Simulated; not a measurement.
The cost of calculations on Ge2NH7

Ge2NH7 (SMILES [NH2][GeH2][GeH3]) has 10 atoms, and is taken here as neutral and with spin multiplicity 1. A run at the CCSD(T)/def2-SVP level (113 basis functions) finished in 28 s, on 1 thread of an Arm Neoverse V1.

Neighbour distances: Ge–Ge 2.45 Å, Ge–N 1.87 Å, Ge–H 1.55 to 1.56 Å, N–H 1.02 Å. Single points, computed with an electronic-structure code. Each run used 1 thread of an Arm Neoverse V1.

Method   Basis                       Energy (hartree)  Correlation energy (hartree)  HOMO–LUMO gap (eV)  Dipole (D)  Wall time  Notes
PBE0     def2-TZVPD (208 functions)  −4212.40614       –                             7.14                1.16        17 s       also forces
MP2      def2-TZVPP (225 functions)  −4210.03875       −0.74766                      –                   –           11 s       19 frozen orbitals
CCSD(T)  def2-SVP (113 functions)    −4209.38542       −0.69462                      –                   –           28 s       19 frozen orbitals

No ratio to PBE0/def2-TZVPD is drawn for MP2/def2-TZVPP or CCSD(T)/def2-SVP, since the runs differ in settings.

Another geometry was used too. Neighbour distances: Ge–Ge 2.37 Å, Ge–N 1.82 Å, Ge–H 1.50 to 1.53 Å, N–H 1.01 Å. Single point, computed with an electronic-structure code. Settings: def2-SVP (113 functions); no search from other starts. r²SCAN-D4 took 4.2 s on 1 thread of an Arm Neoverse V1. Result: energy −4212.35627 hartree.

The CCSD(T)/def2-SVP run was launched with:
    dft run input.yaml --threads 1 --pin off --max-ram 2610MiB --events-out events.jsonl --progress --plain --runs-dir runs

Times are wall-clock times, each measured once on a host shared with other jobs, which makes it rough. The program was a development build of December 2026, and later builds may differ in speed. Unless noted, its times include a search for a lower state from other starts. Results belong to these settings; their convergence is not shown here.
